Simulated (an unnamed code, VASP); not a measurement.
# The cost of calculations on Y2S2O

The system is a crystal of composition Y2S2O. A run at the HSE06 level (20 atoms, 2×2×2 k mesh) needed 3.4 min in the unnamed code, on 6 threads of an Intel Xeon Platinum 8375C (Ice Lake).

Cell: 20 atoms, space group P2_1/c, edges of 8.279, 6.888 and 6.874 Å, angles of 90°, 99.5° and 90°, 19.33 Å³ per atom. Single points with forces, stress, DOS, Bader charges, populations and fields on a grid, run with the unnamed code. Settings: no spin polarisation. Each run used 6 threads of an Intel Xeon Platinum 8375C (Ice Lake).

| Method | Basis | k mesh | Gap (eV) | Pressure (GPa) | Largest force (eV/Å) | Wall time | Notes |
| --- | --- | --- | --- | --- | --- | --- | --- |
| r²SCAN | PAW (an earlier set), 500 eV | 4×4×4 | 2.98 | 0.0 | 0.026 | 77 s | also bands on a path |
| HSE06 | PAW (an earlier set), 420 eV | 2×2×2 | 3.65 | −0.8 | 0.078 | 3.4 min | also bands on a path |
| PBE0 | PAW (an earlier set), 420 eV | 2×2×2 | 4.38 | −0.8 | 0.071 | 1.9 min |  |

No ratio to r²SCAN is drawn for HSE06 or PBE0, since the runs differ in settings.

Starting cell: 20 atoms, space group P2_1/c, edges of 8.255, 6.885 and 6.853 Å, angles of 90°, 99.6° and 90°, 19.20 Å³ per atom. Relaxation of cell and atoms, run with the unnamed code. Settings: plane waves to 500 eV with PAW (an earlier set); a 2×2×2 k mesh; no spin polarisation. r²SCAN took 43 s on 6 threads of an Intel Xeon Platinum 8375C (Ice Lake). Result: relaxed volume 19.33 Å³/atom, gap 3.02 eV.

Another cell: 20 atoms, space group P2_1/c, edges of 8.275, 6.890 and 6.865 Å, angles of 90°, 99.5° and 90°, 19.30 Å³ per atom. Single point with forces, stress and field gradients, computed with VASP 6.6.1. Settings: plane waves to 520 eV with PAW (O, S, Y_sv); a 3×4×4 k mesh; no spin polarisation; LDA with 1 MPI rank on an AMD EPYC 7R13 (Zen 3). Result: gap 2.41 eV, pressure −5.6 GPa, largest force 0.157 eV/Å.

A busy host probably lengthened the run of LDA.

The HSE06 run was launched with `dft run input.yaml --threads 6 --pin off --max-ram 14336MiB --backend cpu --events-out ev --progress --plain --runs-dir out`.

Times are wall-clock times, each measured once on a shared host, where other jobs can slow it. The unnamed code was a development build of December 2026, and later builds may differ in speed. Gaps are read on the k mesh, which can miss the band edges. Results belong to these settings; their convergence is not shown here.
